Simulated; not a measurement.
# How long does PBE0 take for SiH2SO?

SiH2SO (SMILES O[SiH]=S) has 5 atoms, and is taken here as neutral and with spin multiplicity 3, which need not be its ground state. A run at the PBE0/def2-TZVPD level (147 basis functions) needed 36 s, on 1 thread of an Arm Neoverse V1.

Neighbour distances: Si–S 1.94 Å, Si–O 1.65 Å, Si–H 1.48 Å, O–H 0.97 Å. Single point, computed with an electronic-structure code. Settings: def2-TZVPD (147 functions); unrestricted. PBE0 took 36 s on 1 thread of an Arm Neoverse V1. Result: energy −763.75292 hartree.

Another geometry was used too. Neighbour distances: Si–S 1.98 Å, Si–O 1.61 Å, Si–H 1.44 Å, O–H 0.95 Å. Single point, computed with an electronic-structure code. Settings: def2-SVP (60 functions); unrestricted; no search from other starts. r²SCAN-D4 took 7.8 s on 1 thread of an Arm Neoverse V1. Result: energy −763.66373 hartree.

The PBE0/def2-TZVPD run was launched with `dft run input.yaml --threads 1 --pin off --max-ram 2610MiB --events-out events.jsonl --progress --plain --runs-dir runs`.

Times are wall-clock times, each measured once on a shared host, where other jobs can slow it. The program was a development build of December 2026, and later builds may differ in speed. Unless noted, its times include a search for a lower state from other starts. The results hold for the settings shown, and need not be converged.
